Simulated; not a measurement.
# How long does CCSD(T) take for C2H5BO?

C2H5BO (SMILES B1COC1) has 9 atoms, and is taken here as neutral and with spin multiplicity 1. A run at the CCSD(T)/def2-TZVPP level (194 basis functions) needed 63 s, on 2 threads of an Arm Neoverse V1. Every run below took under five minutes.

Neighbour distances: C–O 1.44 Å, B–C 1.57 Å, C–H 1.10 Å, B–H 1.19 Å. Single points, run with an electronic-structure code. Settings: def2-TZVPP (194 functions). Each one ran with 2 threads of an Arm Neoverse V1.

| Method | Energy (hartree) | Correlation energy (hartree) | HOMO–LUMO gap (eV) | Wall time | Notes |
| --- | --- | --- | --- | --- | --- |
| PBE-D4 | −179.06741 | – | – | 2.1 s |  |
| r²SCAN-D4 | −179.18827 | – | – | 3.8 s |  |
| B3LYP-D4 | −179.31083 | – | – | 2.7 s |  |
| PBE0-D4 | −179.08396 | – | 5.96 | 2.6 s |  |
| ωB97M-V | −179.21646 | – | – | 8.5 s |  |
| CCSD(T) | −178.91739 | −0.72401 | – | 63 s | 4 frozen orbitals |

On like hardware and at like settings, r²SCAN-D4 took about 1.8 times as long as PBE-D4, ωB97M-V about 4.1 times and CCSD(T) about 30 times.

The CCSD(T) run was launched with `dft run in.yaml --threads 2 --pin off --events-out ev --progress --plain --max-ram 4352MiB`.

Times are wall-clock times, each measured once on a host shared with other jobs, which makes it rough. The program was a development build of December 2026, and later builds may differ in speed. Unless noted, its times include a search for a lower state from other starts. Results belong to these settings; their convergence is not shown here.
